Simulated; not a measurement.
# CH7FSiSn: results and run times by method

CH7FSiSn (SMILES C[SiH](F)[SnH3]) has 11 atoms, and is taken here as neutral and with spin multiplicity 1. A run at the CCSD(T)/def2-TZVPP level (252 basis functions) took 2.7 min, on 4 threads of an Arm Neoverse V2.

Neighbour distances include: Sn–Si 2.57 Å, Si–F 1.61 Å, Si–C 1.86 Å, Sn–H 1.71 Å. Single points, computed with an electronic-structure code. Settings: core potential. Each one ran with 4 threads of an Arm Neoverse V2.

| Method | Basis | Energy (hartree) | Correlation energy (hartree) | HOMO–LUMO gap (eV) | Dipole (D) | Wall time | Notes |
| --- | --- | --- | --- | --- | --- | --- | --- |
| PBE-D4 | def2-TZVPP (252 functions) | −645.76882 | – | 5.50 | 1.63 | 2.0 s | also forces |
| r²SCAN-D4 | def2-TZVPP (252 functions) | −646.06799 | – | 6.06 | 1.66 | 3.5 s | also forces |
| PBE0-D4 | def2-TZVPP (252 functions) | −645.82067 | – | 7.42 | – | 2.5 s |  |
| ωB97M-V | def2-TZVPP (252 functions) | −645.94655 | – | 11.10 | 1.64 | 10 s | also forces |
| ωB97X-V | def2-TZVPP (252 functions) | −645.97237 | – | 11.59 | – | 7.0 s |  |
| B2PLYP | def2-TZVPP (252 functions) | −645.65175 | – | – | – | 4.5 s | 11 frozen orbitals |
| MP2 | def2-QZVPP (476 functions) | −644.96112 | −1.14686 | – | – | 16 s | 11 frozen orbitals |
| CCSD(T) | def2-TZVPP (252 functions) | −644.75118 | −0.95472 | – | – | 2.7 min | 11 frozen orbitals |

With matching settings and hardware, r²SCAN-D4/def2-TZVPP took about 1.8 times as long as PBE-D4/def2-TZVPP, and ωB97M-V/def2-TZVPP about 5.0 times. No ratio to PBE-D4/def2-TZVPP is drawn for the other higher levels, since the runs differ in settings.

The CCSD(T)/def2-TZVPP run was launched with `dft run in.yaml --threads 4 --pin off --events-out ev --progress --plain --max-ram 10444MiB`.

Times are wall-clock times, each measured once on a host shared with other jobs, which makes it rough. The program was a development build of December 2026, and later builds may differ in speed. Unless noted, its times include a search for a lower state from other starts. Results belong to these settings; their convergence is not shown here.
